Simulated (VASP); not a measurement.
# Timings for MoTlS2: PBE and r²SCAN

The system is a crystal of composition MoTlS2. A run at the r²SCAN level (4 atoms, 10×10×10 k mesh) finished in 13 min in VASP, with 1 MPI rank on an Intel Xeon.

Cell: 4 atoms, space group P4/mmm, edges of 4.695, 4.695 and 4.298 Å, angles of 90°, 23.68 Å³ per atom. Single points with forces and stress, computed with VASP 6.6.1. Settings: no spin polarisation. Hardware for each run: 1 MPI rank on an Intel Xeon.
- PBE (plane waves to 500 eV with PAW (Mo_sv, S, Tl_d); 12×12×12 mesh; also fields on a grid): 4.3 min; no gap, pressure 0.0 GPa
- r²SCAN (plane waves to 550 eV with PAW (Mo_sv, S, Tl_d); 10×10×10 mesh): 13 min; no gap, pressure −0.8 GPa

No ratio is drawn from the two times, since the runs differ in settings. The time of r²SCAN includes a first step with PBE, which took 3.1 min.

Each step of the r²SCAN run was launched with `mpirun -np 1 vasp_std > vasp.out`.

Times are wall-clock times, each measured once on a shared host, where other jobs can slow it. Results belong to these settings; their convergence is not shown here.
